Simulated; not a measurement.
# Timings for LiB8: PBE, MP2 and more

LiB8 has 9 atoms, and is taken here with a charge of +1 and with spin multiplicity 1. A run at the MP2/def2-TZVP level (262 basis functions) needed 18 s, on 4 threads of an Arm Neoverse N1, building on an earlier run.

Neighbour distances: B–B 1.53 to 1.80 Å, Li–B 2.33 to 2.63 Å. Single points, run with an electronic-structure code. Settings: def2-TZVP (262 functions); no search from other starts; started from an earlier run. Hardware for each run: 4 threads of an Arm Neoverse N1.

| Method | Energy (hartree) | Correlation energy (hartree) | HOMO–LUMO gap (eV) | Wall time | Notes |
| --- | --- | --- | --- | --- | --- |
| PBE-D4 | −205.56131 | – | 1.09 | 6.0 s | also forces |
| revPBE-D4 | −205.87215 | – | 1.09 | 4.6 s |  |
| r²SCAN-D4 | −205.75054 | – | 1.21 | 9.5 s |  |
| LC-ωPBE | −205.59305 | – | 6.25 | 7.0 s |  |
| PBE0-D4 | −205.57838 | – | 2.40 | 8.5 s |  |
| PBE-QIDH | −205.51804 | – | – | 13 s | 8 frozen orbitals |
| MP2 | −205.21448 | −0.80660 | – | 18 s | 8 frozen orbitals |

No ratio to PBE-D4 is drawn for the higher levels, since the runs differ in settings.

The MP2 run was launched with `dft run in.yaml --threads 4 --pin off --events-out ev --progress --plain --max-ram 4787MiB`.

Times are wall-clock times, each measured once on a host shared with other jobs, which makes it rough. The program was a development build of December 2026, and later builds may differ in speed. The results hold for the settings shown, and need not be converged.
